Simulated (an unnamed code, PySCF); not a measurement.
# SiH3S at 9 levels of theory: results, times and hardware

SiH3S has 5 atoms, and is taken here with a charge of −1 and with spin multiplicity 1. A run at the CCSD(T)/def2-TZVPPD level (150 basis functions) finished in 8.5 s in the unnamed code, on 2 threads of an Arm Neoverse V2.

Neighbour distances: Si–S 2.28 Å, S–H 1.34 Å, Si–H 1.54 Å. Single points, computed with the unnamed code. Settings: def2-TZVPPD (150 functions). Each run used 2 threads of an Arm Neoverse V2.

| Method | Energy (hartree) | Correlation energy (hartree) | HOMO–LUMO gap (eV) | Wall time | Notes |
| --- | --- | --- | --- | --- | --- |
| PBE-D4 | −689.22154 | – | – | 1.2 s |  |
| r²SCAN-D4 | −689.48538 | – | – | 2.5 s |  |
| B3LYP-D4 | −689.59406 | – | – | 1.8 s |  |
| PBE0-D4 | −689.28121 | – | 4.01 | 1.6 s |  |
| ωB97M-V | −689.48978 | – | – | 5.5 s |  |
| CCSD(T) | −688.61908 | −0.37878 | – | 8.5 s | 10 frozen orbitals |

On like hardware and at like settings, r²SCAN-D4 took about 2.1 times as long as PBE-D4, ωB97M-V about 4.6 times and CCSD(T) about 7.1 times.

Another geometry was used too. Neighbour distances: Si–S 2.31 Å, S–H 1.35 Å, Si–H 1.55 Å. Single points, computed with PySCF 2.14.0 (with in-house routines). Settings: ma-def2-TZVP (100 functions). Each one ran with 1 thread of an Arm Neoverse V2.

| Method | Energy (hartree) | Correlation energy (hartree) | HOMO–LUMO gap (eV) | Notes |
| --- | --- | --- | --- | --- |
| HF | −688.23941 | – | 7.06 | density fitting |
| M06-2X | −689.49535 | – | 4.83 | density fitting |
| MP2 | −688.54528 | −0.30584 | – | 10 frozen orbitals |
| CCSD(T) | −688.60190 | −0.36246 | – | 10 frozen orbitals |

No ratio to HF is drawn for M06-2X, MP2 or CCSD(T), since the runs differ in settings. MP2 gives 84 % of the correlation energy of CCSD(T).

The CCSD(T)/def2-TZVPPD run was launched with `dft run in.yaml --threads 2 --pin off --events-out ev --progress --plain --max-ram 4352MiB`.

Times are wall-clock times, each measured once on a host shared with other jobs, which makes it rough. The unnamed code was a development build of December 2026, and later builds may differ in speed. Unless noted, its times include a search for a lower state from other starts. The results hold for the settings shown, and need not be converged.
